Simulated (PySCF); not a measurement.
# C4H9PSi2: results and run times by method

C4H9PSi2 (SMILES C#C[SiH](C=C)P[SiH3]) has 16 atoms, and is taken here as neutral and with spin multiplicity 1. An NMR calculation at the PBE0/pcSseg-1 level (185 basis functions) took 35 s in PySCF, on 1 thread of an Arm Neoverse V1. Every run below took under a minute.

Neighbour distances include: Si–P 2.23 to 2.25 Å, Si–C 1.86 to 1.89 Å, C–C 1.20 to 1.32 Å, P–H 1.38 Å. NMR calculations, computed with PySCF 2.14.0 (with in-house routines). Settings: pcSseg-1 (185 functions); density fitting. Hardware for each run: 1 thread of an Arm Neoverse V1.
- revPBE: 45 s; mean C shielding 67.4 ppm, mean H shielding 27.32 ppm, HOMO–LUMO gap 4.64 eV
- PBE0: 35 s; mean C shielding 67.2 ppm, mean H shielding 27.28 ppm, HOMO–LUMO gap 6.66 eV

At the same numerical settings on the same kind of machine, PBE0 took about 0.80 times as long as revPBE. A ratio under one can come from fewer iterations or a quieter host.

Each time is the wall time of a single run on a shared host, where other jobs can slow it. Results belong to these settings; their convergence is not shown here.
